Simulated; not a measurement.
# Timings for C4H4ClNS: r²SCAN, CCSD(T) and more

C4H4ClNS (SMILES Cc1csc(Cl)n1) has 11 atoms, and is taken here as neutral and with spin multiplicity 1. A run at the CCSD(T)/def2-SVP level (126 basis functions) finished in 32 s, on 2 threads of an Arm Neoverse V1. Every run below took under a minute.

Neighbour distances include: C–Cl 1.71 Å, C–S 1.72 to 1.74 Å, C–N 1.29 to 1.37 Å, C–C 1.37 to 1.49 Å. Single points, computed with an electronic-structure code. Each run used 2 threads of an Arm Neoverse V1.
- MP2 (def2-TZVPP, 295 functions; 15 frozen orbitals): 16 s; energy −1066.56856 hartree, correlation energy −1.20561 hartree
- CCSD(T) (def2-SVP, 126 functions; 15 frozen orbitals): 32 s; energy −1065.87165 hartree, correlation energy −1.04441 hartree

No cost ratio is given, since the runs differ in settings.

Another geometry was used too. Neighbour distances include: C–Cl 1.69 Å, C–S 1.72 to 1.75 Å, C–N 1.28 to 1.36 Å, C–C 1.36 to 1.49 Å. Single point, run with an electronic-structure code. Settings: def2-SVP (126 functions); no search from other starts. r²SCAN-D4 took 2.2 s on 2 threads of an Intel Xeon at 2.7 GHz. Result: energy −1067.37437 hartree.

The CCSD(T)/def2-SVP run was launched with `dft run input.yaml --threads 2 --pin off --max-ram 5220MiB --events-out events.jsonl --progress --plain --runs-dir runs`.

Times are wall-clock times, each measured once on a host shared with other jobs, which makes it rough. The times of the program are those of a development build of December 2026. Unless noted, its times include a search for a lower state from other starts. The results hold for the settings shown, and need not be converged.
